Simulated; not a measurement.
# How long does B3LYP take for C2H5BN?

C2H5BN has 9 atoms, and is taken here with a charge of −1 and with spin multiplicity 1. A run at the B3LYP-D4/def2-TZVPPD level (233 basis functions) needed 4.9 s, on 2 threads of an Arm Neoverse V1. Every run below took under a minute.

Neighbour distances: C–N 1.26 to 1.44 Å, B–C 1.60 Å, C–H 1.09 to 1.11 Å, B–H 1.24 Å. Single points, computed with an electronic-structure code. Settings: def2-TZVPPD (233 functions). Each one ran with 2 threads of an Arm Neoverse V1.

| Method | Energy (hartree) | HOMO–LUMO gap (eV) | Wall time |
| --- | --- | --- | --- |
| PBE-D4 | −158.55168 | – | 3.9 s |
| r²SCAN-D4 | −158.65915 | – | 8.5 s |
| B3LYP-D4 | −158.78309 | – | 4.9 s |
| PBE0-D4 | −158.56179 | 2.61 | 4.2 s |
| ωB97M-V | −158.68353 | – | 15 s |

At the same numerical settings on the same kind of machine, r²SCAN-D4 took about 2.2 times as long as PBE-D4, and ωB97M-V about 3.8 times. The highest filled level lies above zero in at least one run, where the extra charge is then held only by the finite basis.

The B3LYP-D4 run was launched with `dft run in.yaml --threads 2 --pin off --events-out ev --progress --plain --max-ram 4352MiB`.

Times are wall-clock times, each measured once on a shared host, where other jobs can slow it. The times of the program are those of a development build of December 2026. Unless noted, its times include a search for a lower state from other starts. Results belong to these settings; their convergence is not shown here.
